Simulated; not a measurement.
# What r²SCAN and CCSD(T) cost for CBeKO2

CBeKO2 has 5 atoms, and is taken here with a charge of +1 and with spin multiplicity 1. A run at the CCSD(T)/def2-TZVPP level (145 basis functions) took 59 s, on 1 thread of an Arm Neoverse V1.

Neighbour distances include: K–O 2.74 Å, K–C 2.83 Å, C–O 1.30 to 1.37 Å, Be–O 1.54 to 1.57 Å. Single points, run with an electronic-structure code. Each run used 1 thread of an Arm Neoverse V1.

| Method | Basis | Energy (hartree) | Correlation energy (hartree) | HOMO–LUMO gap (eV) | Wall time | Notes |
| --- | --- | --- | --- | --- | --- | --- |
| PBE0 | def2-TZVPD (175 functions) | −802.73361 | – | 4.40 | 9.0 s | also forces |
| CCSD(T) | def2-TZVPP (145 functions) | −802.19016 | −0.87076 | – | 59 s | 8 frozen orbitals |

No ratio is drawn from the two times, since the runs differ in settings.

Another geometry was used too. Neighbour distances include: K–O 2.31 Å, K–C 2.70 Å, C–O 1.25 to 1.33 Å, Be–O 1.53 to 1.55 Å. Single point, run with an electronic-structure code. Settings: def2-SVP (75 functions); no search from other starts. r²SCAN-D4 took 2.6 s on 1 thread of an Arm Neoverse V1. Result: energy −802.65394 hartree.

The CCSD(T)/def2-TZVPP run was launched with `dft run input.yaml --threads 1 --pin off --max-ram 2610MiB --events-out events.jsonl --progress --plain --runs-dir runs`.

Each time is the wall time of a single run on a shared host, where other jobs can slow it. The times of the program are those of a development build of December 2026. Unless noted, its times include a search for a lower state from other starts. The results hold for the settings shown, and need not be converged.
